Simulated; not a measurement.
# How long does CCSD(T) take for CH7BN2O?

CH7BN2O has 12 atoms, and is taken here as neutral and with spin multiplicity 1. A run at the CCSD(T)/def2-TZVPP level (253 basis functions) took 1.9 min, on 4 threads of an AMD EPYC 7B13 (Zen 3).

Neighbour distances include: C–O 1.24 Å, C–N 1.34 Å, B–N 1.61 Å, B–C 1.62 Å. Single points, computed with an electronic-structure code. Each one ran with 4 threads of an AMD EPYC 7B13 (Zen 3).

| Method | Basis | Energy (hartree) | Correlation energy (hartree) | HOMO–LUMO gap (eV) | Dipole (D) | Wall time | Notes |
| --- | --- | --- | --- | --- | --- | --- | --- |
| LDA | def2-TZVPP (253 functions) | −249.95650 | – | 5.05 | – | 1.0 s |  |
| revPBE-D4 | def2-TZVPP (253 functions) | −252.00022 | – | 4.90 | – | 1.5 s |  |
| B97M-V | def2-TZVPP (253 functions) | −252.01696 | – | 5.55 | – | 5.5 s |  |
| r²SCAN-D4 | def2-TZVPP (253 functions) | −251.91371 | – | 5.84 | 1.82 | 3.1 s | also forces |
| HSE06-D4 | def2-TZVPP (253 functions) | −251.75245 | – | 6.47 | – | 2.2 s |  |
| PBE0-D4 | def2-TZVPP (253 functions) | −251.76632 | – | 7.24 | – | 2.0 s |  |
| r²SCAN0-D4 | def2-TZVPP (253 functions) | −251.88073 | – | 7.97 | – | 3.1 s |  |
| B2PLYP | def2-TZVPP (253 functions) | −251.85098 | – | – | – | 4.1 s | 5 frozen orbitals |
| MP2 | def2-QZVPP (495 functions) | −251.56069 | −1.01664 | – | – | 18 s | 5 frozen orbitals |
| RPA@PBE | def2-TZVPP (253 functions) | −251.99763 | −1.52276 | – | – | 4.8 s | 5 frozen orbitals |
| CCSD(T) | def2-TZVPP (253 functions) | −251.55236 | −1.02002 | – | – | 1.9 min | 5 frozen orbitals |

With matching settings and hardware, B2PLYP/def2-TZVPP took about 4.1 times as long as LDA/def2-TZVPP, RPA@PBE/def2-TZVPP about 4.8 times and CCSD(T)/def2-TZVPP about 110 times. No ratio to LDA/def2-TZVPP is drawn for r²SCAN-D4/def2-TZVPP or MP2/def2-QZVPP, since the runs differ in settings.

The CCSD(T)/def2-TZVPP run was launched with `dft run in.yaml --threads 4 --pin off --events-out ev --progress --plain --max-ram 10444MiB`.

Each time is the wall time of a single run on a shared host, where other jobs can slow it. The times of the program are those of a development build of December 2026. Unless noted, its times include a search for a lower state from other starts. Results belong to these settings; their convergence is not shown here.
